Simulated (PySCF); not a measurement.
# C4HCl2F3O at 2 levels of theory: results, times and hardware

C4HCl2F3O (SMILES O=C=C(Cl)C(Cl)C(F)(F)F) has 11 atoms, and is taken here as neutral and with spin multiplicity 1. An NMR calculation at the PBE0/pcSseg-1 level (189 basis functions) needed 69 s in PySCF, on 1 thread of an Intel Xeon at 2.5 GHz.

Neighbour distances include: C–Cl 1.74 to 1.80 Å, C–F 1.32 to 1.34 Å, C–O 1.15 Å, C–C 1.33 to 1.53 Å. TDDFT calculation with polarisability, computed with PySCF 2.14.0 (with in-house routines). Settings: def2-SVPD (234 functions); density fitting; continuum solvent, dimethylsulfoxide. ωB97X-D (6 singlets) took 1.8 min on 1 thread of an Intel Xeon at 2.5 GHz. Result: lowest singlet excitation 2.97 eV, HOMO–LUMO gap 8.49 eV.

The geometry is the same as above. NMR calculation, run with PySCF 2.14.0 (with in-house routines). Settings: pcSseg-1 (189 functions); density fitting; continuum solvent, methanol. PBE0 took 69 s on 1 thread of an Intel Xeon at 2.5 GHz. Result: mean C shielding 69.0 ppm, mean H shielding 26.25 ppm, HOMO–LUMO gap 4.85 eV.

Times are wall-clock times, each measured once on a shared host, where other jobs can slow it. Results belong to these settings; their convergence is not shown here.
